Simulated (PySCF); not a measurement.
# C6H10: results and run times by method

C6H10 (SMILES CC=C=C(C)C) has 16 atoms, and is taken here as neutral and with spin multiplicity 1. An NMR calculation at the PBE0/pcSseg-1 level (152 basis functions) needed 12 s in PySCF, on 1 thread of an Arm Neoverse V2. Every run below took under a minute.

Neighbour distances: C–C 1.30 to 1.50 Å, C–H 1.08 to 1.09 Å. NMR calculation, computed with PySCF 2.14.0 (with in-house routines). Settings: pcSseg-1 (152 functions); density fitting; continuum solvent, chloroform. PBE0 took 12 s on 1 thread of an Arm Neoverse V2. Result: mean C shielding 108.7 ppm, mean H shielding 29.53 ppm, HOMO–LUMO gap 7.65 eV.

The geometry is the same as above. Single point, computed with PySCF 2.14.0 (with in-house routines). Settings: def2-TZVP (246 functions); density fitting; continuum solvent, chloroform. r²SCAN took 21 s on 1 thread of an Arm Neoverse V2. Result: energy −234.54210 hartree, HOMO–LUMO gap 5.96 eV, dipole 0.40 D.

Times are wall-clock times, each measured once on a host shared with other jobs, which makes it rough. The results hold for the settings shown, and need not be converged.
